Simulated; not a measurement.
# Timings for LaTe: LDA, r²SCAN and more

The system is a periodic cell of composition LaTe. A run at the r²SCAN level (4 atoms, 6×6×8 k mesh) finished in 23 s, on 2 threads of an Arm Neoverse V2. Every run below took under a minute.

Cell: 4 atoms, edges of 5.579, 5.579 and 3.926 Å, angles of 90°, 30.55 Å³ per atom. Single points with forces, stress and populations, run with an electronic-structure code. Settings: a 6×6×8 k mesh; no spin polarisation. Each one ran with 2 threads of an Arm Neoverse V2.
- LDA (plane waves to 420 eV with PAW): 7.7 s; no gap, pressure −4.4 GPa
- PBEsol (plane waves to 420 eV with PAW): 7.9 s; no gap, pressure −3.0 GPa
- r²SCAN (plane waves to 500 eV with PAW; also fields on a grid): 23 s; no gap, pressure 0.3 GPa

No ratio to LDA is drawn for r²SCAN, since the runs differ in settings.

The r²SCAN run was launched with `dft run input.yaml --threads 2 --pin off --max-ram 2662MiB --backend cpu --events-out ev --progress --plain --runs-dir out`.

Times are wall-clock times, each measured once on a host shared with other jobs, which makes it rough. The program was a development build of December 2026, and later builds may differ in speed. Results belong to these settings; their convergence is not shown here.
